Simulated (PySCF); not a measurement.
# The cost of calculations on C3H6BFSi

C3H6BFSi (SMILES FB[SiH2]C1=CC1) has 12 atoms, and is taken here as neutral and with spin multiplicity 1. A run at the B3LYP/def2-SVP level (118 basis functions) took 2.9 s in PySCF, on 1 thread of an AMD EPYC 9R14 (Zen 4). Every run below took under ten seconds.

Neighbour distances include: Si–C 1.86 Å, B–Si 1.98 Å, B–F 1.32 Å, C–C 1.31 to 1.52 Å. Single point, computed with PySCF 2.14.0 (with in-house routines). Settings: def2-SVP (118 functions); density fitting; continuum solvent, chloroform. B3LYP took 2.9 s on 1 thread of an AMD EPYC 9R14 (Zen 4). Result: energy −531.80483 hartree, HOMO–LUMO gap 4.94 eV, dipole 0.30 D.

The geometry is the same as above. NMR calculation, run with PySCF 2.14.0 (with in-house routines). Settings: pcSseg-1 (139 functions); density fitting; continuum solvent, chloroform. KT3 took 6.8 s on 1 thread of an AMD EPYC 9R14 (Zen 4). Result: mean C shielding 103.7 ppm, mean H shielding 27.56 ppm, HOMO–LUMO gap 3.36 eV.

Each time is the wall time of a single run on a host shared with other jobs, which makes it rough. Results belong to these settings; their convergence is not shown here.
